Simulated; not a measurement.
# What HF and r²SCAN cost for CHBSi2

CHBSi2 has 5 atoms, and is taken here as neutral and with spin multiplicity 1. A run at the r²SCAN-D4/def2-SVP level (69 basis functions) finished in 7.5 s, on 1 thread of an Intel Xeon at 2.5 GHz (Skylake/Cascade Lake). Every run below took under ten seconds.

Neighbour distances: Si–Si 2.18 Å, B–Si 1.87 Å, B–C 1.33 Å, C–H 1.06 Å. Single points, computed with an electronic-structure code. Each one ran with 1 thread of an Intel Xeon at 2.5 GHz (Skylake/Cascade Lake).

| Method | Basis | Energy (hartree) | Wall time | Notes |
| --- | --- | --- | --- | --- |
| r²SCAN-D4 | def2-SVP (69 functions) | −641.98254 | 7.5 s | no search from other starts |
| HF | STO-3G (29 functions) | −633.19945 | 3.3 s |  |

No cost ratio is given, since the runs differ in settings. A busy host probably lengthened the run of HF/STO-3G.

The r²SCAN-D4/def2-SVP run was launched with `dft run input.yaml --threads 1 --pin off --max-ram 2610MiB --events-out events.jsonl --progress --plain --runs-dir runs`.

Each time is the wall time of a single run on a host shared with other jobs, which makes it rough. The times of the program are those of a development build of December 2026. Unless noted, its times include a search for a lower state from other starts. The results hold for the settings shown, and need not be converged.
